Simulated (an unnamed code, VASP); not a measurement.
CdH2O2: results and run times by method

The system is a crystal of composition CdH2O2. A relaxation of cell and atoms at the r²SCAN+rVV10 level (10 atoms, 12×12×2 k mesh) finished in 32 s in the unnamed code, on 4 threads of an Intel Xeon Platinum 8488C (Sapphire Rapids).

Starting cell: 10 atoms, space group P6_3/mmc, edges of 2.763, 2.763 and 14.475 Å, angles of 90°, 90° and 120°, 9.57 Å³ per atom. Relaxation of cell and atoms, computed with the unnamed code. Further output: fields on a grid. Settings: plane waves to 500 eV with PAW; a 12×12×2 k mesh; no spin polarisation. r²SCAN+rVV10 took 32 s on 4 threads of an Intel Xeon Platinum 8488C (Sapphire Rapids). Result: relaxed volume 8.53 Å³/atom, gap 0.57 eV.

The cell is the same as at the start above. Single point with forces and stress, run with VASP 6.6.1. Settings: plane waves to 600 eV with PAW (Cd, H, O); a 9×9×2 k mesh; no spin polarisation; PBEsol. Result: gap 0.54 eV, pressure 1.2 GPa, largest force 0.136 eV/Å.

The r²SCAN+rVV10 run was launched with:
    dft run input.yaml --threads 4 --pin off --max-ram 4608MiB --backend cpu --events-out ev --progress --plain --runs-dir out

Times are wall-clock times, each measured once on a host shared with other jobs, which makes it rough. The times of the unnamed code are those of a development build of December 2026. Gaps are read on the k mesh, which can miss the band edges. The results hold for the settings shown, and need not be converged.
